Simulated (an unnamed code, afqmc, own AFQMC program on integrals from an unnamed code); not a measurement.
# HfH2SeOF2: results and run times by method

HfH2SeOF2 has 7 atoms, and is taken here with a charge of +1 and with spin multiplicity 2.

Neighbour distances include: Hf–Se 2.59 Å, Hf–F 1.91 Å, Hf–O 1.90 Å, Se–H 1.48 Å. The geometry need not be a minimum. Single points, run with the unnamed code. Settings: unrestricted; core potential.

| Method | Basis | Energy (hartree) | Correlation energy (hartree) | Wall time | Hardware | Notes |
| --- | --- | --- | --- | --- | --- | --- |
| PBE | def2-TZVP (193 functions) | −2725.15787 | – | 8.5 s | 2 threads, AMD EPYC 7R13 (Zen 3) |  |
| r²SCAN | def2-TZVP (193 functions) | −2725.65912 | – | 21 s | 2 threads, AMD EPYC 7R13 (Zen 3) |  |
| B3LYP | def2-TZVP (193 functions) | −2725.81251 | – | 10 s | 2 threads, AMD EPYC 7R13 (Zen 3) |  |
| PBE0 | def2-TZVP (193 functions) | −2725.18878 | – | 12 s | 2 threads, AMD EPYC 7R13 (Zen 3) |  |
| ωB97M-V | def2-TZVP (193 functions) | −2725.47612 | – | 32 s | 2 threads, AMD EPYC 7R13 (Zen 3) |  |
| B2PLYP | def2-TZVP (193 functions) | −2725.02788 | – | 21 s | 2 threads, AMD EPYC 7R13 (Zen 3) | 21 frozen orbitals |
| CCSD(T) | def2-TZVPP (225 functions) | −2723.38188 | −1.03498 | 9.0 s | 1 × NVIDIA H100 + 2 threads, AMD EPYC 7R13 (Zen 3) | 21 frozen orbitals |
| CCSD(T) | def2-QZVPP (401 functions) | −2723.52449 | −1.11615 | 42 s | 1 × NVIDIA H100 + 2 threads, AMD EPYC 7R13 (Zen 3) | 21 frozen orbitals |

No ratio to PBE/def2-TZVP is drawn for the higher levels, because of different hardware or settings or searches for a lower state.

The geometry is the same as above. Single point, run with afqmc (an in-house AFQMC program). Settings: def2-TZVP (193 functions); unrestricted; 31 correlated electrons; integrals made beforehand. AFQMC/CISD (phaseless, with the CISD trial state; statistical error 0.96 millihartree) result: energy −2723.36146 hartree.

The AFQMC/CISD/def2-TZVP run was launched with `afqmc ham --method phaseless --trial cisd --walkers 300 --populations 10 --least-time 60 --time-step 0.005 --steps-per-block 50 --equilibration-blocks 40 --max-blocks 4000 --target-error 0.00034 --factor-cut 1e-05 --start spin_pure --seed 7243 --release-times 0.24,0.48,0.8,1.2 --release-step 0.04 --release-every 5 --taylor-order 6`.

Times are wall-clock times, each measured once on a shared host, where other jobs can slow it. Other jobs may have used the GPU too. The times of the unnamed code are those of a development build of December 2026. Unless noted, its times include a search for a lower state from other starts. The results hold for the settings shown, and need not be converged.
